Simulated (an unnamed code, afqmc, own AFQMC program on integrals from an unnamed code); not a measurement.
# The cost of calculations on TiSiH3OBrF2

TiSiH3OBrF2 has 9 atoms, and is taken here as neutral and with spin multiplicity 3, which need not be its ground state. A run at the MP2/def2-QZVPP level (513 basis functions) took 69 s in the unnamed code, on one NVIDIA H100 GPU and 1 thread of an AMD EPYC 7R13 (Zen 3).

Neighbour distances include: Ti–Br 2.35 Å, Ti–F 1.73 Å, Ti–O 1.74 Å, Si–O 1.68 Å. The geometry need not be a minimum. Single points, computed with the unnamed code. Settings: unrestricted. Each one ran with one NVIDIA H100 GPU and 1 thread of an AMD EPYC 7R13 (Zen 3).

| Method | Basis | Energy (hartree) | Correlation energy (hartree) | Wall time | Notes |
| --- | --- | --- | --- | --- | --- |
| PBE | def2-TZVP (241 functions) | −3989.09374 | – | 15 s |  |
| r²SCAN | def2-TZVP (241 functions) | −3989.93348 | – | 21 s |  |
| B3LYP | def2-TZVP (241 functions) | −3990.18340 | – | 11 s |  |
| PBE0 | def2-TZVP (241 functions) | −3989.21243 | – | 13 s |  |
| ωB97M-V | def2-TZVP (241 functions) | −3989.80583 | – | 40 s |  |
| B2PLYP | def2-TZVP (241 functions) | −3989.16039 | – | 30 s | 31 frozen orbitals |
| MP2 | def2-QZVPP (513 functions) | −3986.87175 | −1.21443 | 69 s | 31 frozen orbitals |

No ratio to PBE/def2-TZVP is drawn for the higher levels, because of different settings or searches for a lower state.

The geometry is the same as above. Single point, run with afqmc (an in-house AFQMC program). Settings: def2-SVP (138 functions); unrestricted; 38 correlated electrons; integrals made beforehand. AFQMC/CISD (phaseless, with the CISD trial state; statistical error 0.65 millihartree) result: energy −3985.59591 hartree.

The MP2/def2-QZVPP run was launched with `dft run in.yaml --threads 1 --pin off --events-out ev --progress --plain --max-ram 24576MiB --backend cuda --devices 0, --max-vram 18GiB`.

Each time is the wall time of a single run on a shared host, where other jobs can slow it. Other jobs may have used the GPU too. The times of the unnamed code are those of a development build of December 2026. Unless noted, its times include a search for a lower state from other starts. Results belong to these settings; their convergence is not shown here.
